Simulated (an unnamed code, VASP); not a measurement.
# What r²SCAN cost for LaRh

The system is a crystal of composition LaRh. A relaxation of cell and atoms at the r²SCAN+rVV10 level (4 atoms, 6×6×4 k mesh) finished in 54 s in the unnamed code, on 2 threads of an AMD EPYC 7R13 (Zen 3).

Starting cell: 4 atoms, space group P6_3/mmc, edges of 4.718, 4.718 and 5.826 Å, angles of 90°, 90° and 120°, 28.07 Å³ per atom. Relaxation of cell and atoms, computed with the unnamed code. Settings: plane waves to 500 eV with PAW; a 6×6×4 k mesh; no spin polarisation. r²SCAN+rVV10 took 54 s on 2 threads of an AMD EPYC 7R13 (Zen 3). Result: relaxed volume 28.69 Å³/atom, gap 0.32 eV.

The cell is the same as at the start above. Single point with forces, stress and fields on a grid, run with VASP 6.6.1. Settings: plane waves to 500 eV with PAW (La, Rh_pv); a 6×6×4 k mesh; no spin polarisation; PBEsol. Result: gap 0.49 eV, pressure 0.0 GPa.

The r²SCAN+rVV10 run was launched with `dft run input.yaml --threads 2 --pin off --max-ram 29491MiB --backend cpu --events-out ev --progress --plain --runs-dir out`.

Times are wall-clock times, each measured once on a shared host, where other jobs can slow it. The unnamed code was a development build of December 2026, and later builds may differ in speed. Gaps are read on the k mesh, which can miss the band edges. The results hold for the settings shown, and need not be converged.
